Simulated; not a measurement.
# MgSiH4S at 6 levels of theory: results, times and hardware

MgSiH4S has 7 atoms, and is taken here as neutral and with spin multiplicity 1. A run at the CCSD(T)/def2-TZVPP level (172 basis functions) needed 12 s, on 2 threads of an Intel Xeon 6975P-C (Granite Rapids).

Neighbour distances include: Si–S 2.10 Å, Mg–S 2.32 Å, Mg–Si 2.86 Å, Si–H 1.48 to 1.53 Å. Single points, computed with an electronic-structure code. Settings: def2-TZVPP (172 functions). Hardware for each run: 2 threads of an Intel Xeon 6975P-C (Granite Rapids).
- PBE-D4: 0.90 s; energy −889.78769 hartree
- r²SCAN-D4: 1.8 s; energy −890.15945 hartree
- B3LYP-D4: 1.2 s; energy −890.31281 hartree
- PBE0-D4: 1.3 s; energy −889.87273 hartree, HOMO–LUMO gap 6.50 eV
- ωB97M-V: 3.9 s; energy −890.17270 hartree
- CCSD(T) (11 frozen orbitals): 12 s; energy −889.05586 hartree, correlation energy −0.57622 hartree

With matching settings and hardware, ωB97M-V took about 2.2 times as long as r²SCAN-D4, and CCSD(T) about 6.6 times.

The CCSD(T) run was launched with `dft run in.yaml --threads 2 --pin off --events-out ev --progress --plain --max-ram 4352MiB`.

Times are wall-clock times, each measured once on a host shared with other jobs, which makes it rough. The times of the program are those of a development build of December 2026. Unless noted, its times include a search for a lower state from other starts. The results hold for the settings shown, and need not be converged.
